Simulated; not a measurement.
# What HF and r²SCAN cost for C8H5F

C8H5F (SMILES C#CC=C1C=CC=C1F) has 14 atoms, and is taken here as neutral and with spin multiplicity 1. A run at the r²SCAN-D4/def2-SVP level (151 basis functions) took 2.5 s, on 4 threads of an Arm Neoverse V1.

Neighbour distances: C–F 1.34 Å, C–C 1.20 to 1.46 Å, C–H 1.05 to 1.08 Å. Single points, computed with an electronic-structure code. Each run used 4 threads of an Arm Neoverse V1.

| Method | Basis | Energy (hartree) | Wall time | Notes |
| --- | --- | --- | --- | --- |
| r²SCAN-D4 | def2-SVP (151 functions) | −407.04630 | 2.5 s | no search from other starts |
| HF | STO-3G (50 functions) | −400.00774 | 0.22 s |  |

No ratio is drawn from the two times, since the runs differ in settings.

The r²SCAN-D4/def2-SVP run was launched with `dft run input.yaml --threads 4 --pin off --max-ram 7830MiB --events-out events.jsonl --progress --plain --runs-dir runs`.

Times are wall-clock times, each measured once on a host shared with other jobs, which makes it rough. The times of the program are those of a development build of December 2026. Unless noted, its times include a search for a lower state from other starts. The results hold for the settings shown, and need not be converged.
